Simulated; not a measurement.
# How long does CCSD(T) take for C2HFMg?

C2HFMg (SMILES C#[C][Mg][F]) has 5 atoms, and is taken here as neutral and with spin multiplicity 1. A run at the CCSD(T)/def2-TZVPP level (139 basis functions) needed 7.0 s, on 2 threads of an Intel Xeon 6975P-C (Granite Rapids).

Neighbour distances: Mg–F 1.75 Å, Mg–C 2.00 Å, C–C 1.21 Å, C–H 1.07 Å. Single points, run with an electronic-structure code. Settings: def2-TZVPP (139 functions). Each run used 2 threads of an Intel Xeon 6975P-C (Granite Rapids).

| Method | Energy (hartree) | Correlation energy (hartree) | HOMO–LUMO gap (eV) | Wall time | Notes |
| --- | --- | --- | --- | --- | --- |
| PBE-D4 | −376.49595 | – | – | 0.60 s |  |
| r²SCAN-D4 | −376.70094 | – | – | 1.1 s |  |
| B3LYP-D4 | −376.84605 | – | – | 0.75 s |  |
| PBE0-D4 | −376.51547 | – | 6.86 | 0.70 s |  |
| ωB97M-V | −376.75634 | – | – | 2.3 s |  |
| CCSD(T) | −376.24224 | −0.78744 | – | 7.0 s | 4 frozen orbitals |

With matching settings and hardware, ωB97M-V took about 2.2 times as long as r²SCAN-D4, and CCSD(T) about 6.7 times. No ratio to r²SCAN-D4 is drawn for B3LYP-D4 or PBE0-D4, because of a very short run.

The CCSD(T) run was launched with `dft run in.yaml --threads 2 --pin off --events-out ev --progress --plain --max-ram 4352MiB`.

Times are wall-clock times, each measured once on a shared host, where other jobs can slow it. The times of the program are those of a development build of December 2026. Unless noted, its times include a search for a lower state from other starts. Results belong to these settings; their convergence is not shown here.
